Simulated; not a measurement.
# AlBNH3Cl2: results and run times by method

AlBNH3Cl2 has 8 atoms, and is taken here with a charge of −1 and with spin multiplicity 2. A run at the B2PLYP/def2-SVPD level (142 basis functions) needed 13 s, on 2 threads of an Arm Neoverse V2. Every run below took under a minute.

Neighbour distances include: Al–Cl 2.10 to 2.11 Å, Al–B 2.12 Å, B–N 1.38 Å, N–H 1.01 Å. Single point, computed with an electronic-structure code. Settings: def2-SVPD (142 functions); unrestricted. B2PLYP (17 frozen orbitals) took 13 s on 2 threads of an Arm Neoverse V2. Result: energy −1243.52986 hartree.

Another geometry was used too. Neighbour distances include: Al–Cl 2.09 to 2.12 Å, Al–B 2.13 Å, B–N 1.41 Å, N–H 1.00 to 1.06 Å. The geometry need not be a minimum. Single point, run with an electronic-structure code. Settings: cc-pVTZ-DK (204 functions); unrestricted. LDA took 3.3 s on 2 threads of an Arm Neoverse V2. Result: energy −1243.00555 hartree.

The B2PLYP/def2-SVPD run was launched with `dft run in.yaml --threads 2 --pin off --events-out ev --progress --plain --max-ram 4352MiB`.

Each time is the wall time of a single run on a host shared with other jobs, which makes it rough. The program was a development build of December 2026, and later builds may differ in speed. Unless noted, its times include a search for a lower state from other starts. The results hold for the settings shown, and need not be converged.
